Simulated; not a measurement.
# Ge19Si5O48 at 2 levels of theory: results, times and hardware

The system is a periodic cell of composition Ge19Si5O48. A run at the HSE06 level (72 atoms, 1×1×1 k mesh) needed 11 s, on one NVIDIA GB200 GPU and 8 threads of an Arm Neoverse V2. Every run below took under a minute.

Cell: 72 atoms, space group Cmm2, edges of 8.759, 8.759 and 8.530 Å, angles of 90°, 9.09 Å³ per atom. Single point with forces, populations and analysis of states, computed with an electronic-structure code. Settings: plane waves to 420 eV with PAW; a 1×1×1 k mesh; no spin polarisation. HSE06 took 11 s on one NVIDIA GB200 GPU and 8 threads of an Arm Neoverse V2. Result: gap 4.07 eV, largest force 0.208 eV/Å.

Starting cell: 72 atoms, space group P1, edges of 8.767, 8.767 and 8.536 Å, angles of 90°, 9.11 Å³ per atom. Relaxation of the atoms and part of the cell, run with an electronic-structure code. Further output: populations. Settings: plane waves to 420 eV with PAW; a 1×1×1 shifted k mesh; no spin polarisation; symmetry off. PBEsol took 7.7 s on one NVIDIA GB200 GPU and 8 threads of an Arm Neoverse V2. Result: relaxed volume 9.09 Å³/atom, gap 3.24 eV.

The HSE06 run was launched with `dft run in.yaml --threads 8 --pin off --max-ram 118750MiB --runs-dir r --events-out ev --progress --plain --backend cuda --devices 0, --max-vram 170GiB`.

Each time is the wall time of a single run on a shared host, where other jobs can slow it. Other jobs may have used the GPU too. The program was a development build of December 2026, and later builds may differ in speed. Gaps are read on the k mesh, which can miss the band edges. The 1×1×1 mesh is coarse, and a denser one would cost more. Results belong to these settings; their convergence is not shown here.
